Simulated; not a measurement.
# The cost of calculations on Cs3AuSn4

The system is a crystal of composition Cs3AuSn4. A run at the r²SCAN level (16 atoms, 6×4×6 k mesh) needed 6.8 min, on 4 threads of an Arm Neoverse N1. Every run below took under ten minutes.

Cell: 16 atoms, space group Pmmn, edges of 7.551, 15.553 and 6.749 Å, angles of 90°, 49.54 Å³ per atom. Single points with forces, stress, Bader charges and fields on a grid, run with an electronic-structure code. Settings: plane waves to 500 eV with PAW; a 6×4×6 k mesh; no spin polarisation. Each one ran with 4 threads of an Arm Neoverse N1.

| Method | Gap (eV) | Pressure (GPa) | Largest force (eV/Å) | Wall time |
| --- | --- | --- | --- | --- |
| PBE | 0.73 | −0.1 | 0.131 | 5.9 min |
| r²SCAN | 0.99 | −0.8 | 0.335 | 6.8 min |

No ratio is drawn from the two times, since the runs differ in settings. From PBE to r²SCAN the gap goes from 0.73 to 0.99 eV.

The r²SCAN run was launched with `dft run input.yaml --threads 4 --pin off --max-ram 8192MiB --backend cpu --events-out ev --progress --plain --runs-dir out`.

Times are wall-clock times, each measured once on a host shared with other jobs, which makes it rough. The times of the program are those of a development build of December 2026. Gaps are read on the k mesh, which can miss the band edges. Results belong to these settings; their convergence is not shown here.
